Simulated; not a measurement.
# H3TeSO: results and run times by method

H3TeSO (SMILES [OH2+]S[TeH]) has 6 atoms, and is taken here with a charge of +1 and with spin multiplicity 1. A run at the CCSD(T)/def2-TZVPP level (165 basis functions) took 72 s, on 2 threads of an Arm Neoverse V1.

Neighbour distances: Te–S 2.23 Å, S–O 2.13 Å, Te–H 1.67 Å, O–H 0.97 Å. Single points, run with an electronic-structure code. Settings: def2-TZVPP (165 functions); core potential. Each one ran with 2 threads of an Arm Neoverse V1.

| Method | Energy (hartree) | Correlation energy (hartree) | HOMO–LUMO gap (eV) | Wall time | Notes |
| --- | --- | --- | --- | --- | --- |
| PBE-D4 | −742.74871 | – | – | 2.1 s |  |
| r²SCAN-D4 | −743.03321 | – | – | 4.7 s |  |
| B3LYP-D4 | −743.10693 | – | – | 2.9 s |  |
| PBE0-D4 | −742.78310 | – | 3.98 | 3.0 s |  |
| ωB97M-V | −742.90507 | – | – | 10 s |  |
| CCSD(T) | −741.80669 | −0.92375 | – | 72 s | 10 frozen orbitals |

On like hardware and at like settings, r²SCAN-D4 took about 2.2 times as long as PBE-D4, ωB97M-V about 4.7 times and CCSD(T) about 34 times.

The CCSD(T) run was launched with `dft run in.yaml --threads 2 --pin off --events-out ev --progress --plain --max-ram 4352MiB`.

Times are wall-clock times, each measured once on a shared host, where other jobs can slow it. The times of the program are those of a development build of December 2026. Unless noted, its times include a search for a lower state from other starts. Results belong to these settings; their convergence is not shown here.
